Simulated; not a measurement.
# The cost of calculations on Si4H9Br

Si4H9Br (SMILES [SiH3][SiH]([SiH3])[SiH2]Br) has 14 atoms, and is taken here as neutral and with spin multiplicity 1. A run at the CCSD(T)/def2-SVP level (149 basis functions) finished in 42 s, on 2 threads of an Arm Neoverse V2.

Neighbour distances: Si–Br 2.25 Å, Si–Si 2.34 to 2.35 Å, Si–H 1.49 to 1.50 Å. Single points, computed with an electronic-structure code. Hardware for each run: 2 threads of an Arm Neoverse V2.

| Method | Basis | Energy (hartree) | Correlation energy (hartree) | HOMO–LUMO gap (eV) | Dipole (D) | Wall time | Notes |
| --- | --- | --- | --- | --- | --- | --- | --- |
| PBE0 | def2-SVPD (209 functions) | −3736.11841 | – | 6.93 | 1.47 | 13 s | also forces |
| MP2 | def2-TZVPP (342 functions) | −3734.25242 | −0.77984 | – | – | 20 s | 29 frozen orbitals |
| CCSD(T) | def2-SVP (149 functions) | −3733.48203 | −0.73540 | – | – | 42 s | 29 frozen orbitals |

No ratio to PBE0/def2-SVPD is drawn for MP2/def2-TZVPP or CCSD(T)/def2-SVP, since the runs differ in settings.

Another geometry was used too. Neighbour distances: Si–Br 2.25 Å, Si–Si 2.33 Å, Si–H 1.46 to 1.48 Å. Single point, run with an electronic-structure code. Settings: def2-SVP (149 functions); no search from other starts. r²SCAN-D4 took 4.5 s on 2 threads of an Arm Neoverse V2. Result: energy −3736.77951 hartree, HOMO–LUMO gap 5.46 eV.

The CCSD(T)/def2-SVP run was launched with `dft run input.yaml --threads 2 --pin off --max-ram 5220MiB --events-out events.jsonl --progress --plain --runs-dir runs`.

Times are wall-clock times, each measured once on a host shared with other jobs, which makes it rough. The times of the program are those of a development build of December 2026. Unless noted, its times include a search for a lower state from other starts. The results hold for the settings shown, and need not be converged.
